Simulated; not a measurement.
BN2H6F: results and run times by method

BN2H6F has 10 atoms, and is taken here as neutral and with spin multiplicity 1. A geometry optimisation at the PBE0/6-31G* level (72 basis functions) finished in 14 s, on 1 thread of an Intel Xeon 6975P-C (Granite Rapids). Every run below took under a minute.

Neighbour distances at the start: B–N 1.41 Å, F–H 0.93 Å, N–H 1.01 Å, B–H 1.20 Å. No bond of normal length joins BN2H5 and HF, which come within 1.86 Å. Geometry optimisation, computed with an electronic-structure code. Settings: 6-31G* (72 functions). PBE0 took 14 s on 1 thread of an Intel Xeon 6975P-C (Granite Rapids). Result: energy −237.59877 hartree, dipole 2.77 D.

Neighbour distances at the start: B–N 1.41 to 1.49 Å, F–H 0.93 Å, N–H 1.01 to 1.02 Å, B–H 1.20 Å. No bond of normal length joins BN2H5 and HF, which come within 2.25 Å. Geometry optimisation, run with an electronic-structure code. Settings: def2-SVP (86 functions). r²SCAN took 20 s on 2 threads of an Arm Neoverse V1. Result: energy −237.58713 hartree, dipole 3.74 D.

The PBE0/6-31G* run was launched with:
    dft run input.yaml --threads 1 --pin off --max-ram 2048MiB --backend cpu --events-out ev --progress --plain --runs-dir out

Each time is the wall time of a single run on a host shared with other jobs, which makes it rough. The program was a development build of December 2026, and later builds may differ in speed. Unless noted, its times include a search for a lower state from other starts. Results belong to these settings; their convergence is not shown here.
